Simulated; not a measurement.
# C3H6FeO3P2 at 5 levels of theory: results, times and hardware

C3H6FeO3P2 has 15 atoms, and is taken here as neutral and with spin multiplicity 3, which need not be its ground state. A run at the PBE0-D4/def2-TZVP level (341 basis functions) took 64 s, on 4 threads of an Arm Neoverse N1, building on an earlier run.

Neighbour distances: Fe–P 2.25 to 2.90 Å, Fe–C 1.79 to 1.84 Å, C–O 1.15 to 1.16 Å, P–H 1.43 to 1.44 Å. Single points, computed with an electronic-structure code. Settings: unrestricted; no search from other starts. Each one ran with 4 threads of an Arm Neoverse N1.

| Method | Basis | Energy (hartree) | Wall time | Notes |
| --- | --- | --- | --- | --- |
| LDA | def2-TZVP (341 functions) | −2282.62955 | 11 s | started from an earlier run |
| PBE-D4 | def2-TZVP (341 functions) | −2289.36206 | 20 s | started from an earlier run |
| r²SCAN-D4 | def2-TZVP (341 functions) | −2290.01304 | 45 s | started from an earlier run |
| HF | STO-3G (72 functions) | −2259.75970 | 9.0 s |  |
| PBE0-D4 | def2-TZVP (341 functions) | −2289.35092 | 64 s | started from an earlier run |

No ratio to PBE-D4/def2-TZVP is drawn for r²SCAN-D4/def2-TZVP or PBE0-D4/def2-TZVP, because of a start from an earlier run. ⟨S²⟩ of the unrestricted determinant reaches 4.63, against 2.00 for a pure spin state.

The PBE0-D4/def2-TZVP run was launched with `dft run in.yaml --threads 4 --pin off --events-out ev --progress --plain --max-ram 8704MiB`.

Each time is the wall time of a single run on a shared host, where other jobs can slow it. The times of the program are those of a development build of December 2026. Results belong to these settings; their convergence is not shown here.
